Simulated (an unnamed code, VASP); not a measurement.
# The cost of calculations on Ge3SiO8

The system is a crystal of composition Ge3SiO8.

Starting cell: 12 atoms, space group C2/m, edges of 4.346, 5.188 and 5.188 Å, angles of 113.8°, 90° and 90°, 8.92 Å³ per atom. Relaxations of cell and atoms, run with VASP 6.6.1. Settings: a 6×4×4 k mesh; no spin polarisation.
- PBE (plane waves to 600 eV with PAW (Ge_d, O, Si)): 25 min with 1 MPI rank on an Intel Xeon; relaxed volume 9.31 Å³/atom, gap 1.90 eV
- PBEsol (plane waves to 600 eV with PAW (Ge_d, O, Si)): 16 min with 1 MPI rank on an Intel Xeon (Emerald Rapids); relaxed volume 9.01 Å³/atom, gap 2.25 eV
- r²SCAN (plane waves to 660 eV with PAW (Ge_d, O, Si)): 2.0 h with 1 MPI rank on an AMD EPYC (Zen 5); relaxed volume 8.92 Å³/atom, gap 3.14 eV

No ratio to PBE is drawn for r²SCAN, since the runs differ in hardware and settings. The time of r²SCAN includes a first relaxation with PBE, which took 43 min.

Another cell: 12 atoms, space group C2/m, edges of 4.375, 5.200 and 5.200 Å, angles of 113.9°, 90.2° and 89.8°, 9.01 Å³ per atom. Single points with forces, stress and bands on a path, run with the unnamed code. Settings: plane waves to 420 eV with PAW; no spin polarisation.
- PBEsol (6×6×6 mesh): gap 2.25 eV, pressure 0.0 GPa, largest force 0.000 eV/Å
- HSE06 (4×4×4 mesh): gap 4.25 eV, pressure −4.6 GPa, largest force 0.167 eV/Å

The HSE06 run was launched with `dft run input.yaml --threads 4 --pin off --max-ram 10240MiB --backend cpu --events-out ev --progress --plain --runs-dir out`.

Times are wall-clock times, each measured once on a host shared with other jobs, which makes it rough. Gaps are read on the k mesh, which can miss the band edges. The results hold for the settings shown, and need not be converged.
